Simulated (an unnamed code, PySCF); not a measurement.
# What PBE0 cost for CH5AlGaN

CH5AlGaN has 9 atoms, and is taken here as neutral and with spin multiplicity 1. A geometry optimisation at the PBE0-D4/def2-TZVP level (177 basis functions) took 2.8 min in the unnamed code, on 2 threads of an Arm Neoverse V1.

Neighbour distances at the start include: Ga–Al 2.70 Å, Ga–N 1.87 Å, Al–N 2.26 Å, Al–C 1.98 Å. Geometry optimisation, run with the unnamed code. Settings: def2-TZVP (177 functions). PBE0-D4 took 2.8 min on 2 threads of an Arm Neoverse V1. Result: energy −2262.66865 hartree, dipole 3.20 D.

The geometry is the same as at the start above. Single point, computed with PySCF 2.14.0. Settings: cc-pVDZ (98 functions), SVWN5. Result: energy −2258.11466 hartree, HOMO–LUMO gap 1.42 eV, dipole 0.79 D.

The PBE0-D4/def2-TZVP run was launched with `dft run in.yaml --threads 2 --pin off --events-out ev --progress --plain --max-ram 4352MiB`.

Each time is the wall time of a single run on a shared host, where other jobs can slow it. The times of the unnamed code are those of a development build of December 2026. Unless noted, its times include a search for a lower state from other starts. Results belong to these settings; their convergence is not shown here.
